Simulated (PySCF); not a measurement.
C5H7BrSi at 2 levels of theory: results, times and hardware

C5H7BrSi (SMILES BrC1=C[SiH2]CC=C1) has 14 atoms, and is taken here as neutral and with spin multiplicity 1. An NMR calculation at the PBE0/pcSseg-1 level (185 basis functions) needed 41 s in PySCF, on 1 thread of an Arm Neoverse V1. Every run below took under a minute.

Neighbour distances include: C–Br 1.94 Å, Si–C 1.87 to 1.91 Å, C–C 1.33 to 1.49 Å, Si–H 1.47 Å. NMR calculation with field gradients and fields on a grid, run with PySCF 2.14.0 (with in-house routines). Settings: pcSseg-1 (185 functions); density fitting. PBE0 took 41 s on 1 thread of an Arm Neoverse V1. Result: mean C shielding 74.1 ppm, mean H shielding 27.22 ppm, HOMO–LUMO gap 5.24 eV.

Another geometry was used too. Neighbour distances include: C–Br 1.93 Å, Si–C 1.87 to 1.90 Å, C–C 1.33 to 1.49 Å, Si–H 1.47 Å. NMR calculation, run with PySCF 2.14.0 (with in-house routines). Settings: pcSseg-1 (185 functions); density fitting; continuum solvent, acetone. BP86 took 16 s on 1 thread of an Arm Neoverse V2. Result: mean C shielding 69.5 ppm, mean H shielding 27.03 ppm, HOMO–LUMO gap 3.37 eV.

Times are wall-clock times, each measured once on a host shared with other jobs, which makes it rough. Results belong to these settings; their convergence is not shown here.
